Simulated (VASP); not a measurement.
# How long does r²SCAN take for CmIr?

The system is a crystal of composition CmIr. A run at the r²SCAN level (2 atoms, 10×10×10 k mesh) took 7.2 min in VASP, with 1 MPI rank on an Intel Xeon Platinum 8488C (Sapphire Rapids). Every run below took under ten minutes.

Cell: 2 atoms, space group Pm-3m, edges of 3.480 Å, angles of 90°, 21.07 Å³ per atom. Single points, computed with VASP 6.6.1. Settings: a 10×10×10 k mesh.
- PBE (plane waves to 500 eV with PAW (Cm, Ir); no spin polarisation): 60 s with 1 MPI rank on an AMD EPYC (Zen 5); no gap, pressure −16.4 GPa
- r²SCAN (plane waves to 800 eV with PAW (Cm, Ir); spin-polarised; also populations): 7.2 min with 1 MPI rank on an Intel Xeon Platinum 8488C (Sapphire Rapids); no gap, pressure −3.1 GPa, net moment 0.79 μB

No cost ratio is given, since the runs differ in hardware and settings. The time of r²SCAN includes a first step with PBE, which took 3.6 min.

Each step of the r²SCAN run was launched with `mpirun -np 1 vasp_std > vasp.out`.

Each time is the wall time of a single run on a host shared with other jobs, which makes it rough. Some runs may not have reached the lowest state. Results belong to these settings; their convergence is not shown here.
